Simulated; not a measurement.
# CHClFGe at 3 levels of theory: results, times and hardware

CHClFGe has 5 atoms, and is taken here with a charge of +1 and with spin multiplicity 1. A run at the CCSD(T)/def2-TZVP level (153 basis functions) needed 58 s, on 1 thread of an Intel Xeon Platinum 8259CL (Cascade Lake). Every run below took under a minute.

Neighbour distances: Ge–F 1.82 Å, Ge–C 2.11 Å, C–Cl 1.65 Å, C–H 1.11 Å. Single points, run with an electronic-structure code. Hardware for each run: 1 thread of an Intel Xeon Platinum 8259CL (Cascade Lake).
- PBE0 (def2-TZVPD, 186 functions; also forces): 11 s; energy −2674.92723 hartree, HOMO–LUMO gap 4.36 eV
- CCSD(T) (def2-TZVP, 153 functions; 16 frozen orbitals): 58 s; energy −2673.35332 hartree, correlation energy −0.85071 hartree

No cost ratio is given, since the runs differ in settings.

Another geometry was used too. Neighbour distances: Ge–F 1.75 Å, Ge–C 2.30 Å, C–Cl 1.59 Å, C–H 1.10 Å. Single point, computed with an electronic-structure code. Settings: def2-SVP (83 functions); no search from other starts. r²SCAN-D4 took 2.1 s on 1 thread of an Intel Xeon Platinum 8259CL (Cascade Lake). Result: energy −2674.78548 hartree, HOMO–LUMO gap 1.50 eV.

The CCSD(T)/def2-TZVP run was launched with `dft run input.yaml --threads 1 --pin off --max-ram 2610MiB --events-out events.jsonl --progress --plain --runs-dir runs`.

Each time is the wall time of a single run on a shared host, where other jobs can slow it. The program was a development build of December 2026, and later builds may differ in speed. Unless noted, its times include a search for a lower state from other starts. Results belong to these settings; their convergence is not shown here.
